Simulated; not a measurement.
How long does CCSD(T) take for C2H7BOSe?

C2H7BOSe has 12 atoms, and is taken here as neutral and with spin multiplicity 1. A run at the CCSD(T)/def2-TZVPP level (270 basis functions) finished in 1.8 min, on 4 threads of an AMD EPYC 9R45 (Zen 5).

Neighbour distances include: C–Se 2.18 Å, B–Se 2.18 Å, C–O 1.33 to 1.42 Å, B–C 1.54 Å. Single points, computed with an electronic-structure code. Each one ran with 4 threads of an AMD EPYC 9R45 (Zen 5).

Method      Basis                       Energy (hartree)  Correlation energy (hartree)  HOMO–LUMO gap (eV)  Dipole (D)  Wall time  Notes
BLYP-D4     def2-TZVPP (270 functions)  −2582.07657       –                             4.41                –           1.1 s
revPBE-D4   def2-TZVPP (270 functions)  −2581.86997       –                             4.50                –           1.1 s
B97M-V      def2-TZVPP (270 functions)  −2581.64329       –                             5.04                –           4.0 s
r²SCAN-D4   def2-TZVPP (270 functions)  −2581.98091       –                             4.95                3.43        2.1 s      also forces
HSE06-D4    def2-TZVPP (270 functions)  −2581.59420       –                             5.76                –           1.8 s
PBE0-D4     def2-TZVPP (270 functions)  −2581.60178       –                             6.53                –           1.5 s
r²SCAN0-D4  def2-TZVPP (270 functions)  −2581.95198       –                             6.83                –           2.2 s
B2PLYP      def2-TZVPP (270 functions)  −2581.55954       –                             –                   –           3.0 s      13 frozen orbitals
MP2         def2-QZVPP (527 functions)  −2580.61067       −1.32415                      –                   –           14 s       13 frozen orbitals
RPA@PBE     def2-TZVPP (270 functions)  −2580.74080       −1.57605                      –                   –           3.0 s      13 frozen orbitals
CCSD(T)     def2-TZVPP (270 functions)  −2580.28416       −1.05336                      –                   –           1.8 min    13 frozen orbitals

At the same numerical settings on the same kind of machine, B2PLYP/def2-TZVPP took about 2.8 times as long as BLYP-D4/def2-TZVPP, RPA@PBE/def2-TZVPP about 2.7 times and CCSD(T)/def2-TZVPP about 95 times. No ratio to BLYP-D4/def2-TZVPP is drawn for r²SCAN-D4/def2-TZVPP or MP2/def2-QZVPP, since the runs differ in settings.

The CCSD(T)/def2-TZVPP run was launched with:
    dft run in.yaml --threads 4 --pin off --events-out ev --progress --plain --max-ram 10444MiB

Each time is the wall time of a single run on a shared host, where other jobs can slow it. The program was a development build of December 2026, and later builds may differ in speed. Unless noted, its times include a search for a lower state from other starts. The results hold for the settings shown, and need not be converged.
